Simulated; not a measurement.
# C2H7Sn: results and run times by method

C2H7Sn has 10 atoms, and is taken here with a charge of +1 and with spin multiplicity 1. A run at the r²SCAN-D4/def2-SVP level (89 basis functions) took 1.4 s, on 2 threads of an Arm Neoverse V1. Every run below took under ten seconds.

Neighbour distances: Sn–C 2.26 Å, C–H 1.09 to 1.11 Å. No bond of normal length joins CH3Sn and CH4, which come within 3.14 Å. Single points, computed with an electronic-structure code. Hardware for each run: 2 threads of an Arm Neoverse V1.
- r²SCAN-D4 (def2-SVP, 89 functions; no search from other starts; core potential): 1.4 s; energy −294.38859 hartree
- HF (STO-3G, 44 functions): 0.30 s; energy −6041.97287 hartree

No cost ratio is given, since the runs differ in settings.

The r²SCAN-D4/def2-SVP run was launched with `dft run input.yaml --threads 2 --pin off --max-ram 4350MiB --events-out events.jsonl --progress --plain --runs-dir runs`.

Each time is the wall time of a single run on a shared host, where other jobs can slow it. The program was a development build of December 2026, and later builds may differ in speed. Unless noted, its times include a search for a lower state from other starts. The results hold for the settings shown, and need not be converged.
